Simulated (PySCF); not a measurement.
# C5H12OSi at 3 levels of theory: results, times and hardware

C5H12OSi (SMILES C=CC[SiH2]OCC) has 19 atoms, and is taken here as neutral and with spin multiplicity 1. An NMR calculation at the B3LYP/pcSseg-1 level (186 basis functions) finished in 19 s in PySCF, on 1 thread of an Intel Xeon 6975P-C (Granite Rapids). Every run below took under a minute.

Neighbour distances include: Si–O 1.62 Å, Si–C 1.90 Å, C–O 1.40 Å, C–C 1.32 to 1.52 Å. NMR calculations with field gradients, run with PySCF 2.14.0 (with in-house routines). Settings: pcSseg-1 (186 functions); density fitting. Hardware for each run: 1 thread of an Intel Xeon 6975P-C (Granite Rapids).
- OLYP: 28 s; mean C shielding 110.4 ppm, mean H shielding 28.23 ppm, HOMO–LUMO gap 5.30 eV
- B3LYP: 19 s; mean C shielding 106.2 ppm, mean H shielding 28.38 ppm, HOMO–LUMO gap 6.87 eV
- PBE0: 19 s; mean C shielding 111.9 ppm, mean H shielding 28.23 ppm, HOMO–LUMO gap 7.30 eV

At the same numerical settings on the same kind of machine, B3LYP took about 0.66 times as long as OLYP. A ratio under one can come from fewer iterations or a quieter host. No ratio to OLYP is drawn for PBE0, since the runs differ in settings.

Times are wall-clock times, each measured once on a host shared with other jobs, which makes it rough. Results belong to these settings; their convergence is not shown here.
